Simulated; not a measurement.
What HF and r²SCAN cost for C3HFNa

C3HFNa has 6 atoms, and is taken here as neutral and with spin multiplicity 2. A run at the r²SCAN-D4/def2-SVP level (76 basis functions) needed 2.7 s, on 2 threads of an Arm Neoverse V2. Every run below took under ten seconds.

Neighbour distances: Na–C 2.23 to 2.90 Å, C–F 1.33 Å, C–C 1.35 to 1.53 Å, C–H 1.08 Å. Single points, computed with an electronic-structure code. Settings: unrestricted. Hardware for each run: 2 threads of an Arm Neoverse V2.

Method     Basis                    Energy (hartree)  Wall time  Notes
r²SCAN-D4  def2-SVP (76 functions)  −376.51385        2.7 s      no search from other starts
HF         STO-3G (30 functions)    −370.46727        0.30 s

No cost ratio is given, since the runs differ in settings.

The r²SCAN-D4/def2-SVP run was launched with:
    dft run input.yaml --threads 2 --pin off --max-ram 4350MiB --events-out events.jsonl --progress --plain --runs-dir runs

Each time is the wall time of a single run on a shared host, where other jobs can slow it. The program was a development build of December 2026, and later builds may differ in speed. Unless noted, its times include a search for a lower state from other starts. The results hold for the settings shown, and need not be converged.
